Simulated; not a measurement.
# Timings for C2H4BFO: r²SCAN and LC-ωPBE

C2H4BFO has 9 atoms, and is taken here with a charge of +1 and with spin multiplicity 2. A run at the LC-ωPBE/aug-cc-pVDZ level (151 basis functions) needed 12 s, on 2 threads of an Intel Xeon at 2.6 GHz. Every run below took under a minute.

Neighbour distances: B–F 1.32 Å, C–O 1.21 Å, B–C 1.55 to 1.62 Å, C–H 1.09 to 1.12 Å. Single points, computed with an electronic-structure code. Hardware for each run: 2 threads of an Intel Xeon at 2.6 GHz.

| Method | Basis | Energy (hartree) | Wall time | Notes |
| --- | --- | --- | --- | --- |
| r²SCAN+rVV10 | STO-3G (29 functions) | −274.40341 | 2.4 s | unrestricted |
| LC-ωPBE | aug-cc-pVDZ (151 functions) | −278.06276 | 12 s | restricted open-shell |

No cost ratio is given, since the runs differ in settings.

The LC-ωPBE/aug-cc-pVDZ run was launched with `dft run in.yaml --threads 2 --pin off --events-out ev --progress --plain --max-ram 4352MiB`.

Times are wall-clock times, each measured once on a host shared with other jobs, which makes it rough. The program was a development build of December 2026, and later builds may differ in speed. Unless noted, its times include a search for a lower state from other starts. The results hold for the settings shown, and need not be converged.
